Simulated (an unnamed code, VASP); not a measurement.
# The cost of calculations on Al4Sb3P

The system is a crystal of composition Al4Sb3P. A run at the HSE06 level (8 atoms, 4×2×2 k mesh) took 77 s in the unnamed code, on 4 threads of an Arm Neoverse V2.

Cell: 8 atoms, space group Amm2, edges of 4.242, 7.351 and 7.351 Å, angles of 70.6°, 90° and 90°, 27.03 Å³ per atom. Single points with forces, stress and bands on a path, run with the unnamed code. Settings: no spin polarisation. Each run used 4 threads of an Arm Neoverse V2.
- PBE (plane waves to 420 eV with PAW; 6×4×4 mesh): 14 s; gap 0.41 eV, pressure 1.2 GPa, largest force 0.057 eV/Å
- r²SCAN (plane waves to 500 eV with PAW; 6×4×4 mesh): 14 s; gap 0.76 eV, pressure 0.0 GPa, largest force 0.000 eV/Å
- HSE06 (plane waves to 420 eV with PAW; 4×2×2 mesh): 77 s; gap 1.03 eV, pressure −0.2 GPa, largest force 0.046 eV/Å
- PBE0 (plane waves to 420 eV with PAW; 4×2×2 mesh): 77 s; gap 1.68 eV, pressure −0.3 GPa, largest force 0.045 eV/Å

No ratio to PBE is drawn for r²SCAN, HSE06 or PBE0, since the runs differ in settings.

Starting cell: 8 atoms, space group Amm2, edges of 4.273, 7.402 and 7.402 Å, angles of 70.6°, 90° and 90°, 27.60 Å³ per atom. Relaxation of cell and atoms, run with VASP 6.6.1. Settings: plane waves to 550 eV with PAW (Al, P, Sb); a 6×4×4 k mesh; no spin polarisation. r²SCAN result: relaxed volume 27.07 Å³/atom, gap 0.72 eV.

r²SCAN includes a first relaxation with PBE.

The HSE06 run was launched with `dft run input.yaml --threads 4 --pin off --max-ram 6451MiB --backend cpu --events-out ev --progress --plain --runs-dir out`.

Each time is the wall time of a single run on a shared host, where other jobs can slow it. The times of the unnamed code are those of a development build of December 2026. Gaps are read on the k mesh, which can miss the band edges. Results belong to these settings; their convergence is not shown here.
